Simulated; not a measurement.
# CaSi at 4 levels of theory: results, times and hardware

The system is a crystal of composition CaSi. A run at the HSE06 level (4 atoms, 8×8×10 k mesh) needed 13 min, on 4 threads of an Arm Neoverse N1.

Starting cell: 4 atoms, space group Cmcm, edges of 5.865, 5.865 and 3.910 Å, angles of 90°, 90° and 133.9°, 24.22 Å³ per atom. Relaxations of cell and atoms, computed with an electronic-structure code. Settings: no spin polarisation.

| Method | Basis | k mesh | Relaxed volume (Å³/atom) | Gap (eV) | Wall time | Hardware | Notes |
| --- | --- | --- | --- | --- | --- | --- | --- |
| PBE | PAW, 420 eV | 12×12×12 | 23.77 | none | 3.2 min | 1 thread, Intel Xeon Platinum 8259CL (Cascade Lake) |  |
| PBEsol | PAW, 420 eV | 14×14×16 | 23.02 | none | 4.3 min | 1 thread, Arm Neoverse V1 |  |
| r²SCAN | PAW, 500 eV | 10×10×12 | 23.70 | none | 4.5 min | 1 thread, Arm Neoverse V2 | also fields on a grid |

No ratio to PBE is drawn for r²SCAN, since the runs differ in hardware and settings.

Another cell: 4 atoms, space group Cmcm, edges of 5.780, 5.780 and 3.862 Å, angles of 90°, 90° and 134.5°, 23.02 Å³ per atom. Single points with forces, stress and bands on a path, run with an electronic-structure code. Settings: plane waves to 420 eV with PAW; no spin polarisation.

| Method | k mesh | Gap (eV) | Pressure (GPa) | Largest force (eV/Å) | Wall time | Hardware | Notes |
| --- | --- | --- | --- | --- | --- | --- | --- |
| PBEsol | 10×10×12 | none | 0.0 | 0.002 | 65 s | 1 thread, Arm Neoverse V1 | also DOS and fields on a grid |
| HSE06 | 8×8×10 | none | 1.8 | 0.055 | 13 min | 4 threads, Arm Neoverse N1 |  |

No cost ratio is given, since the runs differ in hardware and settings.

The HSE06 run was launched with `dft run input.yaml --threads 4 --pin off --max-ram 10240MiB --backend cpu --events-out ev --progress --plain --runs-dir out`.

Times are wall-clock times, each measured once on a shared host, where other jobs can slow it. The program was a development build of December 2026, and later builds may differ in speed. Results belong to these settings; their convergence is not shown here.
